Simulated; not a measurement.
# Timings for ScGa7N8: PBEsol and r²SCAN

The system is a periodic cell of composition ScGa7N8. A run at the r²SCAN level (96 atoms, 1×1×1 shifted k mesh) finished in 18 s, on one NVIDIA H100 GPU and 4 threads of an AMD EPYC 7R13 (Zen 3). Every run below took under a minute.

Cell: 96 atoms, space group P1, edges of 9.664, 11.167 and 10.412 Å, angles of 90°, 11.70 Å³ per atom. Single point with forces, populations, fields on a grid and analysis of states, run with an electronic-structure code. Settings: plane waves to 500 eV with PAW; a 1×1×1 shifted k mesh; no spin polarisation; symmetry off. r²SCAN took 18 s on one NVIDIA H100 GPU and 4 threads of an AMD EPYC 7R13 (Zen 3). Result: gap 3.66 eV, largest force 0.167 eV/Å.

Starting cell: 96 atoms, space group P1, edges of 9.731, 11.237 and 10.195 Å, angles of 90°, 11.61 Å³ per atom. Relaxation of the atoms and part of the cell, computed with an electronic-structure code. Further output: populations. Settings: plane waves to 420 eV with PAW; a 1×1×1 shifted k mesh; no spin polarisation; symmetry off. PBEsol took 40 s on one NVIDIA H100 GPU and 4 threads of an AMD EPYC 7R13 (Zen 3). Result: relaxed volume 11.70 Å³/atom, gap 3.18 eV.

The r²SCAN run was launched with `dft run in.yaml --threads 4 --pin off --max-ram 61750MiB --runs-dir r --events-out ev --progress --plain --backend cuda --devices 0, --max-vram 37GiB`.

Times are wall-clock times, each measured once on a host shared with other jobs, which makes it rough. Other jobs may have used the GPU too. The program was a development build of December 2026, and later builds may differ in speed. Gaps are read on the k mesh, which can miss the band edges. The results hold for the settings shown, and need not be converged.
